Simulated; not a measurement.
# Timings for C4H8N2SSi: HF and r²SCAN

C4H8N2SSi (SMILES Cn1nccc1S[SiH3]) has 16 atoms, and is taken here as neutral and with spin multiplicity 1. A run at the r²SCAN-D4/def2-SVP level (160 basis functions) needed 2.9 s, on 4 threads of an Arm Neoverse V1. Every run below took under ten seconds.

Neighbour distances include: Si–S 2.15 Å, C–S 1.75 Å, N–N 1.33 Å, C–N 1.32 to 1.43 Å. Single points, computed with an electronic-structure code. Each run used 4 threads of an Arm Neoverse V1.

| Method | Basis | Energy (hartree) | Wall time | Notes |
| --- | --- | --- | --- | --- |
| r²SCAN-D4 | def2-SVP (160 functions) | −953.80482 | 2.9 s | no search from other starts |
| HF | STO-3G (56 functions) | −940.53627 | 0.28 s |  |

No cost ratio is given, since the runs differ in settings.

The r²SCAN-D4/def2-SVP run was launched with `dft run input.yaml --threads 4 --pin off --max-ram 7830MiB --events-out events.jsonl --progress --plain --runs-dir runs`.

Each time is the wall time of a single run on a host shared with other jobs, which makes it rough. The times of the program are those of a development build of December 2026. Unless noted, its times include a search for a lower state from other starts. Results belong to these settings; their convergence is not shown here.
